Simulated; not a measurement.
Timings for CaTiO3: r²SCAN and HSE06

The system is a periodic cell of composition CaTiO3. A run at the HSE06 level (135 atoms, 1×1×1 k mesh) took 60 s, on one NVIDIA GB200 GPU and 8 threads of an Arm Neoverse V2. Every run below took under five minutes.

Cell: 135 atoms, space group Pm-3m, edges of 11.520 Å, angles of 90°, 11.32 Å³ per atom. Single points with forces, populations and analysis of states, computed with an electronic-structure code. Settings: a 1×1×1 k mesh; no spin polarisation. Each one ran with one NVIDIA GB200 GPU and 8 threads of an Arm Neoverse V2.

Method  Basis        Gap (eV)  Wall time
r²SCAN  PAW, 500 eV  2.61      6.0 s
HSE06   PAW, 420 eV  3.73      60 s

No ratio is drawn from the two times, since the runs differ in settings.

The HSE06 run was launched with:
    dft run in.yaml --threads 8 --pin off --max-ram 118750MiB --runs-dir r --events-out ev --progress --plain --backend cuda --devices 0, --max-vram 170GiB

Times are wall-clock times, each measured once on a shared host, where other jobs can slow it. Other jobs may have used the GPU too. The program was a development build of December 2026, and later builds may differ in speed. Gaps are read on the k mesh, which can miss the band edges. The results hold for the settings shown, and need not be converged.
